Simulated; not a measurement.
# The cost of calculations on C2H11NO3Si2

C2H11NO3Si2 has 19 atoms, and is taken here as neutral and with spin multiplicity 1. A geometry optimisation at the PBE0/STO-3G level (59 basis functions) finished in 7.7 min, on 1 thread of an Intel Xeon at 2.5 GHz (Skylake/Cascade Lake). Every run below took under ten minutes.

Neighbour distances at the start include: Si–O 1.68 Å, Si–N 1.82 Å, C–O 1.42 Å, Si–H 1.46 Å. Geometry optimisations, computed with an electronic-structure code.

| Method | Basis | Energy (hartree) | Dipole (D) | Wall time | Hardware |
| --- | --- | --- | --- | --- | --- |
| HF | 6-31G* (150 functions) | −939.21437 | 0.56 | 48 s | 4 threads, AMD EPYC 9R45 (Zen 5) |
| PBE0 | STO-3G (59 functions) | −930.22019 | 1.23 | 7.7 min | 1 thread, Intel Xeon at 2.5 GHz (Skylake/Cascade Lake) |

No cost ratio is given, since the runs differ in hardware and settings.

Neighbour distances at the start include: Si–O 1.68 Å, Si–N 1.82 Å, C–O 1.42 Å, Si–H 1.46 Å. Geometry optimisation, computed with an electronic-structure code. Settings: STO-3G (59 functions). r²SCAN-D4 took 4.8 min on 1 thread of an Arm Neoverse V2. Result: energy −930.63527 hartree, dipole 0.53 D.

The PBE0/STO-3G run was launched with `dft run input.yaml --threads 1 --pin off --max-ram 2048MiB --backend cpu --events-out ev --progress --plain --runs-dir out`.

Each time is the wall time of a single run on a host shared with other jobs, which makes it rough. The times of the program are those of a development build of December 2026. Unless noted, its times include a search for a lower state from other starts. Results belong to these settings; their convergence is not shown here.
